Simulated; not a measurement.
# How long does CCSD(T) take for C2H8B2O?

C2H8B2O (SMILES CCBBO) has 13 atoms, and is taken here as neutral and with spin multiplicity 1. A run at the CCSD(T)/def2-TZVPP level (267 basis functions) took 3.1 min, on 4 threads of an Arm Neoverse V1. Every run below took under five minutes.

Neighbour distances include: B–O 1.36 Å, C–C 1.52 Å, B–C 1.56 Å, B–B 1.68 Å. Single points, computed with an electronic-structure code. Each run used 4 threads of an Arm Neoverse V1.

| Method | Basis | Energy (hartree) | Correlation energy (hartree) | HOMO–LUMO gap (eV) | Dipole (D) | Wall time | Notes |
| --- | --- | --- | --- | --- | --- | --- | --- |
| PBE-D4 | def2-TZVPP (267 functions) | −205.76200 | – | 3.66 | 1.87 | 2.6 s | also forces |
| r²SCAN-D4 | def2-TZVPP (267 functions) | −205.91752 | – | 4.29 | 1.90 | 4.7 s | also forces |
| PBE0-D4 | def2-TZVPP (267 functions) | −205.79324 | – | 5.98 | – | 2.7 s |  |
| ωB97M-V | def2-TZVPP (267 functions) | −205.93862 | – | 10.11 | 1.90 | 11 s | also forces |
| ωB97X-V | def2-TZVPP (267 functions) | −205.98455 | – | 10.57 | – | 7.5 s |  |
| B2PLYP | def2-TZVPP (267 functions) | −205.86114 | – | – | – | 5.5 s | 5 frozen orbitals |
| MP2 | def2-QZVPP (525 functions) | −205.57786 | −0.84327 | – | – | 35 s | 5 frozen orbitals |
| CCSD(T) | def2-TZVPP (267 functions) | −205.59553 | −0.87082 | – | – | 3.1 min | 5 frozen orbitals |

On like hardware and at like settings, r²SCAN-D4/def2-TZVPP took about 1.8 times as long as PBE-D4/def2-TZVPP, and ωB97M-V/def2-TZVPP about 4.2 times. No ratio to PBE-D4/def2-TZVPP is drawn for the other higher levels, since the runs differ in settings.

The CCSD(T)/def2-TZVPP run was launched with `dft run in.yaml --threads 4 --pin off --events-out ev --progress --plain --max-ram 10444MiB`.

Times are wall-clock times, each measured once on a host shared with other jobs, which makes it rough. The program was a development build of December 2026, and later builds may differ in speed. Unless noted, its times include a search for a lower state from other starts. The results hold for the settings shown, and need not be converged.
